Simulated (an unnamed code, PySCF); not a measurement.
# Timings for C7H9B: r²SCAN and more

C7H9B (SMILES BC12C=CCC1C=C2) has 17 atoms, and is taken here as neutral and with spin multiplicity 1.

Neighbour distances: C–C 1.32 to 1.59 Å, B–C 1.56 Å, C–H 1.08 to 1.09 Å, B–H 1.17 Å. Single points, run with the unnamed code. Hardware for each run: 4 threads of an Arm Neoverse V1.
- r²SCAN-D4 (def2-SVP, 157 functions; no search from other starts): 2.9 s; energy −296.49687 hartree
- HF (STO-3G, 49 functions): 0.24 s; energy −291.34993 hartree

No ratio is drawn from the two times, since the runs differ in settings.

Another geometry was used too. Neighbour distances: C–C 1.32 to 1.57 Å, B–C 1.56 Å, C–H 1.08 to 1.09 Å, B–H 1.17 Å. NMR calculation with field gradients, run with PySCF 2.14.0 (with in-house routines). Settings: pcSseg-1 (181 functions); density fitting; PBE0. Result: mean C shielding 80.3 ppm, mean H shielding 26.25 ppm, HOMO–LUMO gap 5.35 eV.

The r²SCAN-D4/def2-SVP run was launched with `dft run input.yaml --threads 4 --pin off --max-ram 7830MiB --events-out events.jsonl --progress --plain --runs-dir runs`.

Each time is the wall time of a single run on a host shared with other jobs, which makes it rough. The unnamed code was a development build of December 2026, and later builds may differ in speed. Unless noted, its times include a search for a lower state from other starts. The results hold for the settings shown, and need not be converged.
